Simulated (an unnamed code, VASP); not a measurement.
What HSE06 cost for La8Ga8SiO24

The system is a supercell of composition La8Ga8SiO24 with a charge of −1 per cell. A run at the HSE06 level (41 atoms, 1×1×1 shifted k mesh) took 5.2 min in the unnamed code, on 7 threads of an Arm Neoverse V2.

Cell: 41 atoms, edges of 7.729 Å, angles of 90°, 11.26 Å³ per atom. Single points with forces, populations and analysis of states, computed with the unnamed code. Settings: a 1×1×1 shifted k mesh; spin-polarised; symmetry off. Each one ran with 7 threads of an Arm Neoverse V2.

Method  Basis        Gap (eV)  Largest force (eV/Å)  Net moment (μB)  Wall time
r²SCAN  PAW, 500 eV  1.15      0.326                 1.00             39 s
HSE06   PAW, 420 eV  1.77      0.292                 1.00             5.2 min

No cost ratio is given, since the runs differ in settings.

Cell: 41 atoms, edges of 7.729 Å, angles of 90°, 11.26 Å³ per atom. Its atoms' positions may differ from those above. Single point with forces, stress and populations, computed with VASP 6.6.1. Settings: plane waves to 520 eV with PAW (Ga_d, La, O, Si); a 1×1×1 shifted k mesh; spin-polarised; symmetry off. PBEsol result: largest force 0.122 eV/Å, net moment 0.98 μB.

The HSE06 run was launched with:
    dft run in.yaml --threads 7 --pin off --max-ram 13300MiB --runs-dir r --events-out ev --progress --plain

Times are wall-clock times, each measured once on a host shared with other jobs, which makes it rough. The times of the unnamed code are those of a development build of December 2026. With spin, its times can include a search for a lower state. Gaps lie between the cell's highest filled and lowest empty level on the k mesh. The 1×1×1 mesh is coarse, and a denser one would cost more. Results belong to these settings; their convergence is not shown here.
